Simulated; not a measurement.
# C2H5BLi at 2 levels of theory: results, times and hardware

C2H5BLi has 9 atoms, and is taken here with a charge of −1 and with spin multiplicity 1. A run at the CCSD(T)/def2-SVPD level (112 basis functions) took 7.5 s, on 2 threads of an Intel Xeon 6975P-C (Granite Rapids). Every run below took under ten seconds.

Neighbour distances include: C–C 1.33 Å, B–C 1.43 Å, Li–C 2.16 to 2.46 Å, Li–B 2.63 Å. Single points, computed with an electronic-structure code. Each run used 2 threads of an Intel Xeon 6975P-C (Granite Rapids).
- MP2 (def2-TZVPPD, 218 functions; 3 frozen orbitals): 2.5 s; energy −111.27722 hartree, correlation energy −0.51003 hartree
- CCSD(T) (def2-SVPD, 112 functions; 3 frozen orbitals): 7.5 s; energy −111.12709 hartree, correlation energy −0.47741 hartree

No ratio is drawn from the two times, since the runs differ in settings.

The CCSD(T)/def2-SVPD run was launched with `dft run input.yaml --threads 2 --pin off --max-ram 4350MiB --events-out events.jsonl --progress --plain --runs-dir runs`.

Times are wall-clock times, each measured once on a host shared with other jobs, which makes it rough. The program was a development build of December 2026, and later builds may differ in speed. Unless noted, its times include a search for a lower state from other starts. The results hold for the settings shown, and need not be converged.
